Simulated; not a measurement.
CH3BrClSi: results and run times by method

CH3BrClSi has 7 atoms, and is taken here with a charge of +1 and with spin multiplicity 1. A run at the r²SCAN-D4/def2-SVP level (97 basis functions) took 3.9 s, on 1 thread of an Intel Xeon Platinum 8259CL (Cascade Lake). Every run below took under ten seconds.

Neighbour distances: Si–Br 2.14 Å, Si–C 1.74 Å, Cl–H 1.28 Å, C–H 1.09 to 1.10 Å. No bond of normal length joins CH2BrSi and HCl, which come within 2.20 Å. Single points, computed with an electronic-structure code. Each one ran with 1 thread of an Intel Xeon Platinum 8259CL (Cascade Lake).

Method     Basis                    Energy (hartree)  HOMO–LUMO gap (eV)  Wall time  Notes
r²SCAN-D4  def2-SVP (97 functions)  −3362.73094       2.29                3.9 s      no search from other starts
HF         STO-3G (44 functions)    −3323.66348       –                   0.85 s

No ratio is drawn from the two times, since the runs differ in settings.

The r²SCAN-D4/def2-SVP run was launched with:
    dft run input.yaml --threads 1 --pin off --max-ram 2610MiB --events-out events.jsonl --progress --plain --runs-dir runs

Times are wall-clock times, each measured once on a host shared with other jobs, which makes it rough. The times of the program are those of a development build of December 2026. Unless noted, its times include a search for a lower state from other starts. The results hold for the settings shown, and need not be converged.
